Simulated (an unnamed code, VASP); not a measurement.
# MgSc2Ru: results and run times by method

The system is a crystal of composition MgSc2Ru. A run at the PBE0 level (4 atoms, 3×3×2 k mesh) finished in 13 min in VASP, with 1 MPI rank on an AMD EPYC 9R14 (Zen 4).

Starting cell: 4 atoms, space group P4/mmm, edges of 3.259, 3.259 and 7.623 Å, angles of 90°, 20.24 Å³ per atom. Relaxation of cell and atoms, run with the unnamed code. Settings: plane waves to 420 eV with PAW; a 14×14×6 k mesh; no spin polarisation; PBE. Result: relaxed volume 20.41 Å³/atom, no gap.

Another cell: 4 atoms, space group P4/mmm, edges of 3.196, 3.196 and 6.824 Å, angles of 90°, 17.42 Å³ per atom. Single point with forces, stress, populations and fields on a grid, computed with VASP 6.6.1. Settings: plane waves to 520 eV with PAW (Mg, Ru_pv, Sc_sv); a 3×3×2 k mesh; spin-polarised. PBE0 took 13 min with 1 MPI rank on an AMD EPYC 9R14 (Zen 4). Result: no gap, pressure 12.3 GPa, largest force 0.773 eV/Å.

The forces show that the atoms are well away from equilibrium. The time of PBE0 includes a first step with PBE, which took 21 s.

Each step of the PBE0 run was launched with `mpirun -np 1 vasp_std > vasp.out`.

Times are wall-clock times, each measured once on a shared host, where other jobs can slow it. The 3×3×2 mesh is coarse, and a denser one would cost more. Results belong to these settings; their convergence is not shown here.
